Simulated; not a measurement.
# CH4CaGeSi at 2 levels of theory: results, times and hardware

CH4CaGeSi has 8 atoms, and is taken here as neutral and with spin multiplicity 1. A run at the r²SCAN-D4/def2-SVP level (108 basis functions) needed 3.0 s, on 2 threads of an Arm Neoverse V1.

Neighbour distances include: Ca–Ge 2.72 Å, Ge–Si 2.78 Å, Ge–C 2.03 Å, Ca–Si 2.80 Å. Single points, run with an electronic-structure code. Each run used 2 threads of an Arm Neoverse V1.

| Method | Basis | Energy (hartree) | Wall time | Notes |
| --- | --- | --- | --- | --- |
| r²SCAN-D4 | def2-SVP (108 functions) | −3083.93220 | 3.0 s | no search from other starts |
| HF | STO-3G (49 functions) | −3046.87274 | 0.30 s |  |

No ratio is drawn from the two times, since the runs differ in settings.

The r²SCAN-D4/def2-SVP run was launched with `dft run input.yaml --threads 2 --pin off --max-ram 4350MiB --events-out events.jsonl --progress --plain --runs-dir runs`.

Times are wall-clock times, each measured once on a shared host, where other jobs can slow it. The times of the program are those of a development build of December 2026. Unless noted, its times include a search for a lower state from other starts. The results hold for the settings shown, and need not be converged.
